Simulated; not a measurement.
# The cost of calculations on C12H10F12FeO6

C12H10F12FeO6 has 41 atoms, and is taken here as neutral and with spin multiplicity 1. A run at the RPA@PBE/def2-SVP level (501 basis functions) took 67 s, on one NVIDIA H100 GPU and 2 threads of an AMD EPYC 7R13 (Zen 3), building on an earlier run. Every run below took under five minutes.

Neighbour distances include: Fe–O 1.90 to 2.00 Å, C–F 1.35 to 1.36 Å, C–O 1.28 to 1.44 Å, C–C 1.41 to 1.53 Å. Single points, run with an electronic-structure code. Settings: no search from other starts. Each run used one NVIDIA H100 GPU and 2 threads of an AMD EPYC 7R13 (Zen 3).

| Method | Basis | Energy (hartree) | Correlation energy (hartree) | HOMO–LUMO gap (eV) | Wall time | Notes |
| --- | --- | --- | --- | --- | --- | --- |
| BLYP-D4 | def2-SVP (501 functions) | −3374.68607 | – | 0.99 | 12 s | density fitting; started from an earlier run |
| PBE-D4 | def2-SVP (501 functions) | −3372.55362 | – | 0.89 | 12 s | density fitting; started from an earlier run |
| r²SCAN-D4 | def2-SVP (501 functions) | −3373.89703 | – | 1.29 | 12 s | density fitting; started from an earlier run |
| HF | STO-3G (178 functions) | −3322.99599 | – | 6.30 | 16 s |  |
| B3LYP-D4 | def2-SVP (501 functions) | −3374.93217 | – | 3.10 | 11 s | density fitting; started from an earlier run |
| PBE0-D4 | def2-SVP (501 functions) | −3372.52295 | – | 3.55 | 10 s | density fitting; started from an earlier run |
| r²SCAN0-D4 | def2-SVP (501 functions) | −3373.52948 | – | 3.79 | 14 s | density fitting; started from an earlier run |
| MP2 | def2-SVP (501 functions) | −3368.54000 | −5.23050 | – | 21 s | 35 frozen orbitals; started from an earlier run |
| RPA@PBE | def2-SVP (501 functions) | −3370.76684 | −7.95185 | – | 67 s | 35 frozen orbitals; started from an earlier run |

No ratio to PBE-D4/def2-SVP is drawn for the higher levels, because of different settings or a start from an earlier run.

The RPA@PBE/def2-SVP run was launched with `dft run in.yaml --threads 2 --pin off --events-out ev --progress --plain --max-ram 32768MiB --backend cuda --devices 0, --max-vram 18GiB`.

Each time is the wall time of a single run on a shared host, where other jobs can slow it. Other jobs may have used the GPU too. The times of the program are those of a development build of December 2026. Results belong to these settings; their convergence is not shown here.
